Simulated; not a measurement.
AsP2: results and run times by method

AsP2 has 3 atoms, and is taken here as neutral and with spin multiplicity 2. A run at the CCSD(T)/def2-TZVPP level (132 basis functions) took 14 s, on 4 threads of an Arm Neoverse V1, building on an earlier run.

Neighbour distances: As–P 2.27 to 2.37 Å, P–P 2.05 Å. Single points, computed with an electronic-structure code. Settings: unrestricted; no search from other starts. Each one ran with 4 threads of an Arm Neoverse V1.

Method      Basis                       Energy (hartree)  Correlation energy (hartree)  Dipole (D)  Wall time  Notes
BLYP-D4     def2-TZVP (122 functions)   −2918.66633       –                             –           1.5 s      started from an earlier run
PBE-D4      def2-TZVP (122 functions)   −2917.96447       –                             –           1.4 s      started from an earlier run
r²SCAN-D4   def2-TZVP (122 functions)   −2918.54042       –                             0.23        4.5 s      started from an earlier run; also forces
HF          def2-TZVP (122 functions)   −2915.70076       –                             –           1.5 s      started from an earlier run
B3LYP-D4    6-31G (53 functions)        −2918.18625       –                             –           0.95 s
HSE06-D4    def2-TZVP (122 functions)   −2918.06285       –                             –           2.8 s      started from an earlier run
r²SCAN0-D4  def2-TZVP (122 functions)   −2918.51329       –                             –           6.0 s      started from an earlier run
B2PLYP      def2-TZVP (122 functions)   −2917.97833       –                             –           4.2 s      19 frozen orbitals; started from an earlier run
MP2         def2-TZVP (122 functions)   −2916.19261       −0.49185                      –           1.6 s      19 frozen orbitals; started from an earlier run
RPA@PBE     def2-TZVP (122 functions)   −2916.46780       −0.82359                      –           2.3 s      19 frozen orbitals; started from an earlier run
CCSD(T)     def2-TZVPP (132 functions)  −2916.26226       −0.56137                      –           14 s       19 frozen orbitals; started from an earlier run

No ratio to PBE-D4/def2-TZVP is drawn for the higher levels, because of different settings or a start from an earlier run. ⟨S²⟩ of the unrestricted determinant reaches 1.19, against 0.75 for a pure spin state. The T1 diagnostic reaches 0.046, so coupled cluster is less dependable here than usual.

The CCSD(T)/def2-TZVPP run was launched with:
    dft run in.yaml --threads 4 --pin off --events-out ev --progress --plain --max-ram 3916MiB

Each time is the wall time of a single run on a host shared with other jobs, which makes it rough. The program was a development build of December 2026, and later builds may differ in speed. The results hold for the settings shown, and need not be converged.
